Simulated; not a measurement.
GaGeHOCl2 at 2 levels of theory: results, times and hardware

GaGeHOCl2 has 6 atoms, and is taken here as neutral and with spin multiplicity 1. A run at the r²SCAN-D4/def2-SVP level (119 basis functions) took 1.8 s, on 2 threads of an Intel Xeon 6975P-C (Granite Rapids).

Neighbour distances: Ga–Ge 3.00 Å, Ge–Cl 2.17 Å, Ga–O 1.73 Å, O–H 0.95 Å. Single points, run with an electronic-structure code. Each run used 2 threads of an Intel Xeon 6975P-C (Granite Rapids).

Method     Basis                     Energy (hartree)  HOMO–LUMO gap (eV)  Wall time  Notes
r²SCAN-D4  def2-SVP (119 functions)  −4997.24366       3.49                1.8 s      no search from other starts
HF         STO-3G (60 functions)     −4936.29927       –                   0.79 s

No ratio is drawn from the two times, since the runs differ in settings.

The r²SCAN-D4/def2-SVP run was launched with:
    dft run input.yaml --threads 2 --pin off --max-ram 4350MiB --events-out events.jsonl --progress --plain --runs-dir runs

Each time is the wall time of a single run on a shared host, where other jobs can slow it. The program was a development build of December 2026, and later builds may differ in speed. Unless noted, its times include a search for a lower state from other starts. The results hold for the settings shown, and need not be converged.
